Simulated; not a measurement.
# Timings for TiFeSi: PBE and r²SCAN

The system is a crystal of composition TiFeSi. A run at the r²SCAN level (18 atoms, 5×5×5 k mesh) finished in 13 s, on 6 threads of an AMD EPYC 9R45 (Zen 5). Every run below took under ten minutes.

Cell: 18 atoms, space group Ima2, edges of 7.121 Å, angles of 121.7°, 82° and 127.9°, 12.97 Å³ per atom. Single point with forces, stress, populations, fields on a grid and field gradients, run with an electronic-structure code. Settings: plane waves to 420 eV with PAW; a 7×7×7 k mesh; spin-polarised. PBE took 7.0 min on 4 threads of an Arm Neoverse V1. Result: no gap, pressure −0.2 GPa, largest force 0.023 eV/Å, net moment 0.86 μB.

Another cell: 18 atoms, space group Ima2, edges of 7.172 Å, angles of 121.6°, 82° and 128°, 13.23 Å³ per atom. Single point with forces and stress, run with an electronic-structure code. Settings: plane waves to 500 eV with PAW (an earlier set); a 5×5×5 k mesh; no spin polarisation. r²SCAN took 13 s on 6 threads of an AMD EPYC 9R45 (Zen 5). Result: no gap, pressure −7.8 GPa, largest force 0.318 eV/Å.

The r²SCAN run was launched with `dft run input.yaml --threads 6 --pin off --max-ram 14336MiB --backend cpu --events-out ev --progress --plain --runs-dir out`.

Each time is the wall time of a single run on a shared host, where other jobs can slow it. The times of the program are those of a development build of December 2026. With spin, its times can include a search for a lower state. Some runs may not have reached the lowest state. Results belong to these settings; their convergence is not shown here.
